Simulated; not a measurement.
# Timings for AlGeSiH6F: HF and r²SCAN

AlGeSiH6F has 10 atoms, and is taken here as neutral and with spin multiplicity 1. A run at the r²SCAN-D4/def2-SVP level (112 basis functions) took 1.2 s, on 2 threads of an Intel Xeon 6975P-C (Granite Rapids). Every run below took under ten seconds.

Neighbour distances include: Al–Si 2.41 Å, Al–F 1.66 Å, Ge–H 1.61 Å, Si–H 1.48 Å. No bond of normal length joins AlSiH4F and GeH2, which come within 2.62 Å. Single points, computed with an electronic-structure code. Hardware for each run: 2 threads of an Intel Xeon 6975P-C (Granite Rapids).
- r²SCAN-D4 (def2-SVP, 112 functions; no search from other starts): 1.2 s; energy −2711.75450 hartree, HOMO–LUMO gap 2.88 eV
- HF (STO-3G, 47 functions): 0.20 s; energy −2677.84975 hartree

No ratio is drawn from the two times, since the runs differ in settings.

The r²SCAN-D4/def2-SVP run was launched with `dft run input.yaml --threads 2 --pin off --max-ram 4350MiB --events-out events.jsonl --progress --plain --runs-dir runs`.

Each time is the wall time of a single run on a host shared with other jobs, which makes it rough. The times of the program are those of a development build of December 2026. Unless noted, its times include a search for a lower state from other starts. The results hold for the settings shown, and need not be converged.
